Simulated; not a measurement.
Ge5Si3C8 at 2 levels of theory: results, times and hardware

The system is a periodic cell of composition Ge5Si3C8. A run at the HSE06 level (64 atoms, 1×1×1 shifted k mesh) took 48 s, on one NVIDIA H100 GPU and 2 threads of an AMD EPYC 7R13 (Zen 3). Every run below took under a minute.

Cell: 64 atoms, space group P1, edges of 8.973 Å, angles of 90°, 11.29 Å³ per atom. Single point with forces, populations, fields on a grid and analysis of states, computed with an electronic-structure code. Settings: plane waves to 420 eV with PAW; a 1×1×1 shifted k mesh; no spin polarisation; symmetry off. HSE06 took 48 s on one NVIDIA H100 GPU and 2 threads of an AMD EPYC 7R13 (Zen 3). Result: largest force 0.053 eV/Å.

At one k point in this cell, the results of HSE06 may be off.

Starting cell: 64 atoms, space group P1, edges of 8.972 Å, angles of 90°, 11.28 Å³ per atom. Relaxation of the atoms and part of the cell, run with an electronic-structure code. Further output: populations. Settings: plane waves to 420 eV with PAW; a 1×1×1 shifted k mesh; no spin polarisation; symmetry off. PBEsol took 30 s on one NVIDIA H100 GPU and 2 threads of an AMD EPYC 7R13 (Zen 3). Result: relaxed volume 11.29 Å³/atom, gap 2.44 eV.

The HSE06 run was launched with:
    dft run in.yaml --threads 2 --pin off --max-ram 30400MiB --runs-dir r --events-out ev --progress --plain --backend cuda --devices 0, --max-vram 18GiB

Each time is the wall time of a single run on a shared host, where other jobs can slow it. Other jobs may have used the GPU too. The times of the program are those of a development build of December 2026. Gaps are read on the k mesh, which can miss the band edges. The 1×1×1 mesh is coarse, and a denser one would cost more. The results hold for the settings shown, and need not be converged.
